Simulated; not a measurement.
# How long does HSE06 take for Na31WF32?

The system is a supercell of composition Na31WF32. A run at the HSE06 level (64 atoms, 1×1×1 shifted k mesh) finished in 21 s, on one NVIDIA GB200 GPU and 8 threads of an Arm Neoverse V2. Every run below took under a minute.

Cell: 64 atoms, edges of 9.260 Å, angles of 90°, 12.41 Å³ per atom. Single point with forces, populations and analysis of states, run with an electronic-structure code. Settings: plane waves to 420 eV with PAW; a 1×1×1 shifted k mesh; spin-polarised; symmetry off. HSE06 took 21 s on one NVIDIA GB200 GPU and 8 threads of an Arm Neoverse V2. Result: gap 1.34 eV, largest force 0.422 eV/Å, net moment 1.00 μB.

Starting cell: 64 atoms, edges of 9.260 Å, angles of 90°, 12.41 Å³ per atom. Its atoms' positions may differ from those above. Relaxation of the atoms, run with an electronic-structure code. Further output: populations. Settings: plane waves to 420 eV with PAW; a 1×1×1 shifted k mesh; spin-polarised; symmetry off. PBEsol took 10 s on one NVIDIA GB200 GPU and 8 threads of an Arm Neoverse V2. Result: gap 0.45 eV, net moment 1.00 μB.

The HSE06 run was launched with `dft run in.yaml --threads 8 --pin off --max-ram 118750MiB --runs-dir r --events-out ev --progress --plain --backend cuda --devices 0, --max-vram 170GiB`.

Times are wall-clock times, each measured once on a shared host, where other jobs can slow it. Other jobs may have used the GPU too. The program was a development build of December 2026, and later builds may differ in speed. With spin, its times can include a search for a lower state. Gaps lie between the cell's highest filled and lowest empty level on the k mesh. Results belong to these settings; their convergence is not shown here.
